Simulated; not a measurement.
# C6H9BrSn at 3 levels of theory: results, times and hardware

C6H9BrSn has 17 atoms, and is taken here with a charge of −1 and with spin multiplicity 2. A run at the PBE0-D4/def2-TZVPD level (416 basis functions) took 19 s, on one NVIDIA H100 GPU and 2 threads of an AMD EPYC 7R13 (Zen 3). Every run below took under a minute.

Neighbour distances: Sn–Br 2.54 Å, Sn–C 2.16 Å, C–C 1.34 Å, C–H 1.10 to 1.11 Å. Single points, computed with an electronic-structure code. Settings: def2-TZVPD (416 functions); unrestricted; no search from other starts; core potential. Each run used one NVIDIA H100 GPU and 2 threads of an AMD EPYC 7R13 (Zen 3).
- PBE-D4 (started from an earlier run): 15 s; energy −3021.85444 hartree
- CAM-B3LYP-D4 (started from an earlier run): 19 s; energy −3022.51619 hartree
- PBE0-D4: 19 s; energy −3021.96632 hartree

No ratio to PBE-D4 is drawn for CAM-B3LYP-D4 or PBE0-D4, because of different settings or a start from an earlier run. The highest filled level lies above zero in at least one run, where the extra charge is then held only by the finite basis.

The PBE0-D4 run was launched with `dft run in.yaml --threads 2 --pin off --events-out ev --progress --plain --max-ram 32768MiB --backend cuda --devices 0, --max-vram 18GiB`.

Each time is the wall time of a single run on a host shared with other jobs, which makes it rough. Other jobs may have used the GPU too. The times of the program are those of a development build of December 2026. Results belong to these settings; their convergence is not shown here.
